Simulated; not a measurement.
# The cost of calculations on Zr2P2

Zr2P2 has 4 atoms, and is taken here with a charge of −1 and with spin multiplicity 2. A run at the PBE0-D4/def2-TZVPD level (166 basis functions) finished in 16 s, on 4 threads of an Arm Neoverse V2, building on an earlier run. Every run below took under a minute.

Neighbour distances: Zr–Zr 2.74 Å, Zr–P 2.41 Å. Single points, computed with an electronic-structure code. Settings: def2-TZVPD (166 functions); unrestricted; no search from other starts; core potential; started from an earlier run. Hardware for each run: 4 threads of an Arm Neoverse V2.
- PBE-D4: 15 s; energy −776.61735 hartree
- r²SCAN-D4: 34 s; energy −776.87204 hartree
- PBE0-D4: 16 s; energy −776.59422 hartree

No ratio to PBE-D4 is drawn for r²SCAN-D4 or PBE0-D4, because of a start from an earlier run. The highest filled level lies above zero in at least one run, where the extra charge is then held only by the finite basis. ⟨S²⟩ of the unrestricted determinant reaches 1.23, against 0.75 for a pure spin state.

The PBE0-D4 run was launched with `dft run in.yaml --threads 4 --pin off --events-out ev --progress --plain --max-ram 3916MiB`.

Times are wall-clock times, each measured once on a shared host, where other jobs can slow it. The program was a development build of December 2026, and later builds may differ in speed. The results hold for the settings shown, and need not be converged.
